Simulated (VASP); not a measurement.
# CeTe: results and run times by method

The system is a crystal of composition CeTe. A run at the r²SCAN level (2 atoms, 9×9×9 k mesh) took 6.7 min in VASP, with 1 MPI rank on an Intel Xeon Platinum 8259CL (Cascade Lake). Every run below took under ten minutes.

Cell: 2 atoms, space group Fm-3m, edges of 4.487 Å, angles of 60°, 31.95 Å³ per atom. Single points, run with VASP 6.6.1. Settings: plane waves to 520 eV with PAW (Ce, Te).

| Method | k mesh | Gap (eV) | Pressure (GPa) | Net moment (μB) | Wall time | Hardware | Notes |
| --- | --- | --- | --- | --- | --- | --- | --- |
| LDA | 8×8×8 | none | −4.7 | – | 26 s | 1 MPI rank, Intel Xeon 6975P-C (Granite Rapids) | no spin polarisation |
| PBE | 7×7×7 | none | 0.5 | 1.20 | 95 s | 1 MPI rank, Intel Xeon Platinum 8559C (Emerald Rapids) | spin-polarised; also populations |
| r²SCAN | 9×9×9 | none | 1.9 | 1.29 | 6.7 min | 1 MPI rank, Intel Xeon Platinum 8259CL (Cascade Lake) | spin-polarised; also populations |

No ratio to PBE is drawn for r²SCAN, since the runs differ in hardware and settings. The time of r²SCAN includes a first step with PBE, which took 2.0 min.

Each step of the r²SCAN run was launched with `mpirun -np 1 vasp_std > vasp.out`.

Times are wall-clock times, each measured once on a host shared with other jobs, which makes it rough. Some runs may not have reached the lowest state. Results belong to these settings; their convergence is not shown here.
